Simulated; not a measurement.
# Timings for TiBr2Cl2: MP2 and CCSD(T)

TiBr2Cl2 has 5 atoms, and is taken here as neutral and with spin multiplicity 3, which need not be its ground state. A run at the CCSD(T)/def2-SVP level (131 basis functions) needed 3.7 min, on 2 threads of an AMD EPYC 7R43 (Zen 3). Every run below took under five minutes.

Neighbour distances: Br–Br 2.88 Å, Ti–Br 2.52 Å, Ti–Cl 2.19 Å. Single points, computed with an electronic-structure code. Settings: unrestricted. Each run used 2 threads of an AMD EPYC 7R43 (Zen 3).
- MP2 (def2-TZVPP, 244 functions; 33 frozen orbitals): 1.9 min; energy −6913.78247 hartree, correlation energy −1.27862 hartree
- CCSD(T) (def2-SVP, 131 functions; 33 frozen orbitals): 3.7 min; energy −6912.46167 hartree, correlation energy −1.02442 hartree

No cost ratio is given, since the runs differ in settings.

The CCSD(T)/def2-SVP run was launched with `dft run input.yaml --threads 2 --pin off --max-ram 6090MiB --events-out events.jsonl --progress --plain --runs-dir runs`.

Each time is the wall time of a single run on a host shared with other jobs, which makes it rough. The times of the program are those of a development build of December 2026. Unless noted, its times include a search for a lower state from other starts. The results hold for the settings shown, and need not be converged.
